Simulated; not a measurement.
Timings for SnH4O2: PBE and B3LYP

SnH4O2 has 7 atoms, and is taken here as neutral and with spin multiplicity 1. A geometry optimisation at the B3LYP-D4/def2-SVP level (74 basis functions) took 13 s, on 1 thread of an AMD EPYC 9R45 (Zen 5). Every run below took under a minute.

Neighbour distances at the start: Sn–O 2.01 Å, Sn–H 1.81 Å, O–H 0.97 to 0.99 Å. No bond of normal length joins SnH2O and H2O, which come within 2.95 Å. Geometry optimisation, run with an electronic-structure code. Settings: def2-SVP (74 functions); core potential. B3LYP-D4 took 13 s on 1 thread of an AMD EPYC 9R45 (Zen 5). Result: energy −367.11912 hartree, dipole 4.63 D.

Neighbour distances at the start: Sn–O 2.07 Å, Sn–H 1.81 Å, O–H 0.98 to 0.99 Å. No bond of normal length joins SnH2O and H2O, which come within 1.96 Å. Geometry optimisation, computed with an electronic-structure code. Settings: def2-SVP (74 functions); core potential. PBE-D4 took 26 s on 1 thread of an Arm Neoverse N1. Result: energy −366.88638 hartree, dipole 1.01 D.

The B3LYP-D4 run was launched with:
    dft run input.yaml --threads 1 --pin off --max-ram 2048MiB --backend cpu --events-out ev --progress --plain --runs-dir out

Times are wall-clock times, each measured once on a host shared with other jobs, which makes it rough. The times of the program are those of a development build of December 2026. Unless noted, its times include a search for a lower state from other starts. Results belong to these settings; their convergence is not shown here.
